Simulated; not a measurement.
# How long does CCSDT(Q) take for GeP?

GeP has 2 atoms, and is taken here as neutral and with spin multiplicity 4, which need not be its ground state. A run at the CCSDT(Q)/cc-pVDZ level (45 basis functions) took 15 s, on 1 thread of an Arm Neoverse V2. Every run below took under a minute.

Neighbour distances: Ge–P 2.43 Å. Single points, run with an electronic-structure code.

| Method | Basis | Energy (hartree) | Correlation energy (hartree) | Wall time | Hardware | Notes |
| --- | --- | --- | --- | --- | --- | --- |
| LDA | cc-pVDZ (45 functions) | −2413.77630 | – | 2.5 s | 1 thread, Arm Neoverse V2 | unrestricted |
| PBE | cc-pVDZ (45 functions) | −2417.74076 | – | 5.5 s | 1 thread, Arm Neoverse V2 | unrestricted |
| r²SCAN | cc-pVDZ (45 functions) | −2418.17124 | – | 14 s | 1 thread, Arm Neoverse V2 | unrestricted |
| HF | cc-pVDZ (45 functions) | −2416.01430 | – | 2.3 s | 1 thread, Arm Neoverse V2 | unrestricted |
| B3LYP | cc-pVDZ (45 functions) | −2418.27595 | – | 2.4 s | 1 thread, Arm Neoverse V2 | unrestricted |
| PBE0 | cc-pVDZ (45 functions) | −2417.82222 | – | 2.5 s | 1 thread, Arm Neoverse V2 | unrestricted |
| ωB97M-V | cc-pVDZ (45 functions) | −2418.07739 | – | 8.0 s | 1 thread, Arm Neoverse V2 | unrestricted |
| B2PLYP | cc-pVDZ (45 functions) | −2417.66528 | – | 3.0 s | 1 thread, Arm Neoverse V2 | 19 frozen orbitals; unrestricted |
| RPA@PBE | cc-pVDZ (45 functions) | −2416.25402 | −0.26561 | 9.0 s | 1 thread, Arm Neoverse V2 | 19 frozen orbitals; unrestricted |
| FIC-NEVPT4(SD)(7,7) | cc-pVDZ (45 functions) | −2416.17648 | – | 1.6 s | 1 thread, Arm Neoverse V2 | frozen core; restricted open-shell; no search from other starts; density fitting |
| CCSD(T) | cc-pVDZ (45 functions) | −2416.17713 | −0.16284 | 9.5 s | 1 thread, Arm Neoverse V2 | 19 frozen orbitals; unrestricted |
| CCSD(T) | cc-pVTZ (77 functions) | −2416.29944 | −0.20376 | 32 s | 1 thread, AMD EPYC 7R43 (Zen 3) | 19 frozen orbitals; unrestricted; also forces |
| CCSDT(Q) | cc-pVDZ (45 functions) | −2416.17883 | −0.16453 | 15 s | 1 thread, Arm Neoverse V2 | 19 frozen orbitals; unrestricted |

No ratio to PBE/cc-pVDZ is drawn for the higher levels, because of different hardware or settings or searches for a lower state. CCSDT(Q)/cc-pVDZ lies 1.70 millihartree below CCSD(T)/cc-pVDZ.

The CCSDT(Q)/cc-pVDZ run was launched with `dft run in.yaml --threads 1 --pin off --events-out ev --progress --plain --max-ram 2393MiB`.

Each time is the wall time of a single run on a shared host, where other jobs can slow it. The program was a development build of December 2026, and later builds may differ in speed. Unless noted, its times include a search for a lower state from other starts. Results belong to these settings; their convergence is not shown here.
